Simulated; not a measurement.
# The cost of calculations on Mn3O4

Mn3O4 has 7 atoms, and is taken here as neutral and with spin multiplicity 2. A run at the RPA@PBE/def2-TZVP level (259 basis functions) finished in 30 s, on 4 threads of an Arm Neoverse V1, building on an earlier run. Every run below took under five minutes.

Neighbour distances: Mn–Mn 2.54 to 2.67 Å, Mn–O 1.74 to 1.79 Å, O–O 1.42 Å. Single points, computed with an electronic-structure code. Settings: def2-TZVP (259 functions); unrestricted; no search from other starts; started from an earlier run. Each one ran with 4 threads of an Arm Neoverse V1.

| Method | Energy (hartree) | Correlation energy (hartree) | Dipole (D) | Wall time | Notes |
| --- | --- | --- | --- | --- | --- |
| PBE-D4 | −3753.15786 | – | 1.04 | 16 s | also forces |
| r²SCAN-D4 | −3753.92206 | – | – | 77 s |  |
| B3LYP-D4 | −3754.15964 | – | – | 1.9 min |  |
| CAM-B3LYP-D4 | −3754.15138 | – | – | 62 s |  |
| PBE0-D4 | −3753.10319 | – | – | 2.0 min |  |
| MP2 | −3751.05634 | −2.15152 | – | 71 s | 19 frozen orbitals |
| RPA@PBE | −3751.97412 | −3.69604 | – | 30 s | 19 frozen orbitals |

No ratio to PBE-D4 is drawn for the higher levels, since the runs differ in settings. ⟨S²⟩ of the unrestricted determinant reaches 7.65, against 0.75 for a pure spin state.

The RPA@PBE run was launched with `dft run in.yaml --threads 4 --pin off --events-out ev --progress --plain --max-ram 4787MiB`.

Each time is the wall time of a single run on a host shared with other jobs, which makes it rough. The program was a development build of December 2026, and later builds may differ in speed. Results belong to these settings; their convergence is not shown here.
